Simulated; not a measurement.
# What r²SCAN and PBE0 cost for ZrNH3ClF3

ZrNH3ClF3 has 9 atoms, and is taken here as neutral and with spin multiplicity 1. A geometry optimisation at the PBE0-D4/def2-SVP level (120 basis functions) needed 71 s, on 4 threads of an Arm Neoverse V2. Every run below took under five minutes.

Neighbour distances at the start: Zr–F 1.90 to 1.96 Å, Zr–N 2.00 Å, Cl–H 1.33 Å, N–H 1.02 Å. No bond of normal length joins ZrNH2F3 and HCl, which come within 2.11 Å. Geometry optimisation, computed with an electronic-structure code. Settings: def2-SVP (120 functions); core potential. PBE0-D4 took 71 s on 4 threads of an Arm Neoverse V2. Result: energy −862.71701 hartree, dipole 2.52 D.

Neighbour distances at the start: Zr–F 1.90 Å, Zr–N 2.16 Å, Cl–H 1.34 Å, N–H 1.02 Å. No bond of normal length joins ZrNH2F3 and HCl, which come within 2.25 Å. Geometry optimisation, run with an electronic-structure code. Settings: def2-SVP (120 functions); core potential. r²SCAN took 33 s on 4 threads of an AMD EPYC 9R45 (Zen 5). Result: energy −863.14048 hartree, dipole 5.70 D.

The PBE0-D4 run was launched with `dft run input.yaml --threads 4 --pin off --max-ram 5120MiB --backend cpu --events-out ev --progress --plain --runs-dir out`.

Times are wall-clock times, each measured once on a host shared with other jobs, which makes it rough. The times of the program are those of a development build of December 2026. Unless noted, its times include a search for a lower state from other starts. The results hold for the settings shown, and need not be converged.
